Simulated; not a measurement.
The cost of calculations on TiMo17S36

The system is a supercell of composition TiMo17S36 with a charge of −2 per cell. A run at the HSE06 level (54 atoms, 1×1×1 shifted k mesh) finished in 21 s, on one NVIDIA H100 GPU and 2 threads of an AMD EPYC 7R13 (Zen 3), building on an earlier run. Every run below took under a minute.

Cell: 54 atoms, edges of 9.367, 9.367 and 12.083 Å, angles of 90°, 90° and 120°, 17.00 Å³ per atom. Single points with forces, computed with an electronic-structure code. Settings: a 1×1×1 shifted k mesh; no spin polarisation. Each run used one NVIDIA H100 GPU and 2 threads of an AMD EPYC 7R13 (Zen 3).

Method  Basis                         Gap (eV)  Largest force (eV/Å)  Wall time  Notes
LDA     PAW (an earlier set), 420 eV  0.99      0.409                 5.6 s
PBE     PAW (an earlier set), 550 eV  1.00      0.028                 7.2 s
r²SCAN  PAW (an earlier set), 500 eV  1.08      0.228                 3.7 s
HSE06   PAW (an earlier set), 420 eV  –         0.583                 21 s       started from an earlier run; also populations and analysis of states

No ratio to PBE is drawn for r²SCAN or HSE06, since the runs differ in settings. At one k point in this cell, the results of HSE06 may be off.

Times are wall-clock times, each measured once on a host shared with other jobs, which makes it rough. Other jobs may have used the GPU too. The program was a development build of December 2026, and later builds may differ in speed. Gaps lie between the cell's highest filled and lowest empty level on the k mesh. The 1×1×1 mesh is coarse, and a denser one would cost more. The results hold for the settings shown, and need not be converged.
